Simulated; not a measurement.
# SiTe4: results and run times by method

SiTe4 has 5 atoms, and is taken here with a charge of −1 and with spin multiplicity 2. A run at the PBE0-D4/def2-TZVPD level (279 basis functions) needed 34 s, on 4 threads of an Arm Neoverse V1. Every run below took under a minute.

Neighbour distances: Te–Te 2.68 to 2.82 Å, Si–Te 2.48 Å. Single points, computed with an electronic-structure code. Settings: def2-TZVPD (279 functions); unrestricted; no search from other starts; core potential. Hardware for each run: 4 threads of an Arm Neoverse V1.
- PBE-D4 (started from an earlier run): 15 s; energy −1361.65257 hartree
- r²SCAN-D4 (started from an earlier run): 32 s; energy −1362.19430 hartree
- PBE0-D4: 34 s; energy −1361.73270 hartree

No ratio to PBE-D4 is drawn for r²SCAN-D4 or PBE0-D4, because of different settings or a start from an earlier run. The highest filled level lies above zero in at least one run, where the extra charge is then held only by the finite basis.

The PBE0-D4 run was launched with `dft run in.yaml --threads 4 --pin off --events-out ev --progress --plain --max-ram 4787MiB`.

Each time is the wall time of a single run on a host shared with other jobs, which makes it rough. The program was a development build of December 2026, and later builds may differ in speed. The results hold for the settings shown, and need not be converged.
